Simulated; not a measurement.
# What PBE and r²SCAN cost for LaBiSe2O

The system is a crystal of composition LaBiSe2O. A relaxation of cell and atoms at the r²SCAN level (10 atoms, 8×8×2 k mesh) took 55 s, on 4 threads of an AMD EPYC 9R45 (Zen 5). Every run below took under a minute.

Starting cell: 10 atoms, space group P4/nmm, edges of 4.154, 4.154 and 14.844 Å, angles of 90°, 25.61 Å³ per atom. Relaxations of cell and atoms, computed with an electronic-structure code. Further output: fields on a grid. Settings: no spin polarisation. Each run used 4 threads of an AMD EPYC 9R45 (Zen 5).
- PBE (plane waves to 420 eV with PAW; 8×8×2 mesh): 27 s; relaxed volume 25.74 Å³/atom, gap 0.85 eV
- PBEsol (plane waves to 420 eV with PAW; 8×8×4 mesh): 53 s; relaxed volume 24.46 Å³/atom, gap 0.72 eV
- r²SCAN (plane waves to 500 eV with PAW; 8×8×2 mesh): 55 s; relaxed volume 25.32 Å³/atom, gap 1.03 eV

No ratio to PBE is drawn for r²SCAN, since the runs differ in settings.

The r²SCAN run was launched with `dft run input.yaml --threads 4 --pin off --max-ram 10240MiB --backend cpu --events-out ev --progress --plain --runs-dir out`.

Times are wall-clock times, each measured once on a shared host, where other jobs can slow it. The program was a development build of December 2026, and later builds may differ in speed. Gaps are read on the k mesh, which can miss the band edges. The results hold for the settings shown, and need not be converged.
